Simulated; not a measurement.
# What PBE and HSE06 cost for Ga2SbAs

The system is a crystal of composition Ga2SbAs. A run at the HSE06 level (8 atoms, 4×4×4 k mesh) needed 5.2 min, on 4 threads of an Arm Neoverse V2. Every run below took under ten minutes.

Cell: 8 atoms, space group I-42d, edges of 7.214 Å, angles of 131.7°, 131.7° and 70.7°, 25.64 Å³ per atom. Single points with forces, stress and bands on a path, run with an electronic-structure code. Settings: no spin polarisation. Each one ran with 4 threads of an Arm Neoverse V2.
- PBE (plane waves to 420 eV with PAW; 6×6×6 mesh; also fields on a grid): 27 s; gap 0.15 eV, pressure 2.3 GPa, largest force 0.002 eV/Å
- r²SCAN (plane waves to 500 eV with PAW; 6×6×6 mesh): 26 s; gap 0.60 eV, pressure 0.0 GPa, largest force 0.000 eV/Å
- HSE06 (plane waves to 420 eV with PAW; 4×4×4 mesh): 5.2 min; gap 0.97 eV, pressure 0.3 GPa, largest force 0.027 eV/Å
- PBE0 (plane waves to 420 eV with PAW; 4×4×4 mesh; also fields on a grid): 5.1 min; gap 1.52 eV, pressure 0.1 GPa, largest force 0.029 eV/Å

No ratio to PBE is drawn for r²SCAN, HSE06 or PBE0, since the runs differ in settings.

Starting cell: 8 atoms, space group I-42d, edges of 7.312 Å, angles of 131.7°, 131.7° and 70.7°, 26.70 Å³ per atom. Relaxation of cell and atoms, run with an electronic-structure code. Settings: plane waves to 500 eV with PAW; a 6×6×6 k mesh; no spin polarisation. r²SCAN took 87 s on 4 threads of an Arm Neoverse V2. Result: relaxed volume 25.64 Å³/atom, gap 0.60 eV.

The HSE06 run was launched with `dft run input.yaml --threads 4 --pin off --max-ram 6451MiB --backend cpu --events-out ev --progress --plain --runs-dir out`.

Each time is the wall time of a single run on a shared host, where other jobs can slow it. The times of the program are those of a development build of December 2026. Gaps are read on the k mesh, which can miss the band edges. The results hold for the settings shown, and need not be converged.
